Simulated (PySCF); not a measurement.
How long does CCSD(T) take for C2H4F3?

C2H4F3 has 9 atoms, and is taken here as neutral and with spin multiplicity 2. A run at the CCSD(T)/def2-SVP level (90 basis functions) took 2.4 min in PySCF, on 2 threads of an Intel Xeon 6975P-C (Granite Rapids). Every run below took under five minutes.

Neighbour distances: C–F 1.33 Å, C–H 1.09 to 1.33 Å. No bond of normal length joins CF3 and CH4, which come within 1.36 Å. The geometry comes from a search for a transition state. Single points, run with PySCF 2.14.0. Settings: unrestricted; density fitting. Each run used 2 threads of an Intel Xeon 6975P-C (Granite Rapids).

Method     Basis                       Energy (hartree)  Correlation energy (hartree)  Dipole (D)  Wall time  Notes
PBE-D4     def2-TZVPP (211 functions)  −377.84834        –                             1.26        13 s
SVWN5      def2-TZVPP (211 functions)  −375.60605        –                             1.30        9.0 s
r²SCAN-D4  def2-TZVPP (211 functions)  −378.06399        –                             1.45        28 s
B3LYP-D4   def2-TZVPP (211 functions)  −378.23925        –                             1.58        14 s
PBE0-D4    def2-TZVPP (211 functions)  −377.85082        –                             1.57        2.5 min
ωB97M-V    def2-TZVPP (211 functions)  −378.10561        –                             1.62        57 s
B2PLYP     def2-TZVPP (211 functions)  −377.99176        –                             –           1.9 min    5 frozen orbitals
MP2        def2-TZVPP (211 functions)  −377.53878        −1.08354                      –           33 s       5 frozen orbitals
CCSD(T)    def2-SVP (90 functions)     −376.87037        −0.88194                      –           2.4 min    5 frozen orbitals

On like hardware and at like settings, ωB97M-V/def2-TZVPP took about 4.5 times as long as PBE-D4/def2-TZVPP, B2PLYP/def2-TZVPP about 9.2 times and MP2/def2-TZVPP about 2.6 times. No ratio to PBE-D4/def2-TZVPP is drawn for CCSD(T)/def2-SVP, since the runs differ in settings.

The CCSD(T)/def2-SVP run was launched with:
    python input.py

Each time is the wall time of a single run on a shared host, where other jobs can slow it. The results hold for the settings shown, and need not be converged.
